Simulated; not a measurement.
# What PBE and PBE0 cost for Ge19PH28

Ge19PH28 has 48 atoms, and is taken here with a charge of +1 and with spin multiplicity 3, which need not be its ground state. A run at the PBE0-D4/def2-TZVP level (1117 basis functions) needed 55 s, on one NVIDIA H100 GPU and 11 threads of an AMD EPYC 7R13 (Zen 3). Every run below took under a minute.

Neighbour distances: Ge–Ge 2.45 to 2.46 Å, Ge–P 2.37 to 2.38 Å, Ge–H 1.55 to 1.56 Å, P–H 1.43 Å. Single points, computed with an electronic-structure code. Settings: def2-TZVP (1117 functions); unrestricted; no search from other starts; density fitting. Each one ran with one NVIDIA H100 GPU and 11 threads of an AMD EPYC 7R13 (Zen 3).
- PBE-D4 (started from an earlier run): 17 s; energy −39815.30304 hartree
- PBE0-D4: 55 s; energy −39816.36491 hartree

No ratio is drawn from the two times, since the runs differ in settings.

The PBE0-D4 run was launched with `dft run in.yaml --threads 11 --pin off --events-out ev --progress --plain --max-ram 174080MiB --backend cuda --devices 0, --max-vram 75GiB`.

Each time is the wall time of a single run on a host shared with other jobs, which makes it rough. The program was a development build of December 2026, and later builds may differ in speed. Results belong to these settings; their convergence is not shown here.
